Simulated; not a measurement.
# What r²SCAN and HSE06 cost for Ti15CuO31

The system is a supercell of composition Ti15CuO31 with a charge of −1 per cell. A run at the HSE06 level (47 atoms, 1×1×1 shifted k mesh) finished in 18 s, on one NVIDIA H100 GPU and 4 threads of an AMD EPYC 7R13 (Zen 3).

Cell: 47 atoms, edges of 9.183, 9.183 and 5.878 Å, angles of 90°, 10.55 Å³ per atom. Single points with forces, populations and analysis of states, run with an electronic-structure code. Settings: a 1×1×1 shifted k mesh; no spin polarisation; symmetry off. Hardware for each run: one NVIDIA H100 GPU and 4 threads of an AMD EPYC 7R13 (Zen 3).
- r²SCAN (plane waves to 500 eV with PAW): 4.6 s; gap 0.53 eV, largest force 0.082 eV/Å
- HSE06 (plane waves to 420 eV with PAW): 18 s; gap 1.29 eV, largest force 1.044 eV/Å

No ratio is drawn from the two times, since the runs differ in settings.

The HSE06 run was launched with `dft run in.yaml --threads 4 --pin off --max-ram 42750MiB --runs-dir r --events-out ev --progress --plain --backend cuda --devices 0, --max-vram 37GiB`.

Each time is the wall time of a single run on a host shared with other jobs, which makes it rough. Other jobs may have used the GPU too. The program was a development build of December 2026, and later builds may differ in speed. Gaps lie between the cell's highest filled and lowest empty level on the k mesh. The 1×1×1 mesh is coarse, and a denser one would cost more. The results hold for the settings shown, and need not be converged.
